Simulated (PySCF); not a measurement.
# How long does B3LYP take for C6H5O7?

C6H5O7 (SMILES O=C([O-])CC(O)(CC(=O)[O-])C(=O)[O-]) has 18 atoms, and is taken here with a charge of −3 and with spin multiplicity 1. An NMR calculation at the B3LYP/pcSseg-1 level (246 basis functions) needed 72 s in PySCF, on 1 thread of an AMD EPYC 9R14 (Zen 4).

Neighbour distances: C–O 1.25 to 1.43 Å, C–C 1.54 to 1.59 Å, O–H 0.98 Å, C–H 1.09 to 1.10 Å. NMR calculations, run with PySCF 2.14.0 (with in-house routines). Settings: pcSseg-1 (246 functions); density fitting. Hardware for each run: 1 thread of an AMD EPYC 9R14 (Zen 4).

| Method | Mean C shielding (ppm) | Mean H shielding (ppm) | HOMO–LUMO gap (eV) | Wall time |
| --- | --- | --- | --- | --- |
| PBE | 59.7 | 27.94 | 4.66 | 1.8 min |
| B3LYP | 56.3 | 28.24 | 6.73 | 72 s |
| PBE0 | 63.0 | 28.15 | 7.23 | 81 s |

No ratio to PBE is drawn for B3LYP or PBE0, because of possibly different loads on the hosts. A busy host probably lengthened the runs of PBE, B3LYP and PBE0.

Times are wall-clock times, each measured once on a shared host, where other jobs can slow it. Results belong to these settings; their convergence is not shown here.
